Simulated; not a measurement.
# The cost of calculations on In2H4F2

In2H4F2 has 8 atoms, and is taken here with a charge of −1 and with spin multiplicity 2. A run at the PBE0-D4/def2-TZVPD level (228 basis functions) finished in 16 s, on 2 threads of an Arm Neoverse V1, building on an earlier run. Every run below took under a minute.

Neighbour distances: In–F 2.05 to 2.22 Å, In–H 1.74 to 1.80 Å. Single points, run with an electronic-structure code. Settings: def2-TZVPD (228 functions); unrestricted; no search from other starts; core potential; started from an earlier run. Each one ran with 2 threads of an Arm Neoverse V1.
- PBE-D4: 8.5 s; energy −582.36469 hartree
- PBE0-D4: 16 s; energy −582.36090 hartree

No ratio is drawn from the two times, because of a start from an earlier run.

The PBE0-D4 run was launched with `dft run in.yaml --threads 2 --pin off --events-out ev --progress --plain --max-ram 4352MiB`.

Each time is the wall time of a single run on a shared host, where other jobs can slow it. The program was a development build of December 2026, and later builds may differ in speed. Results belong to these settings; their convergence is not shown here.
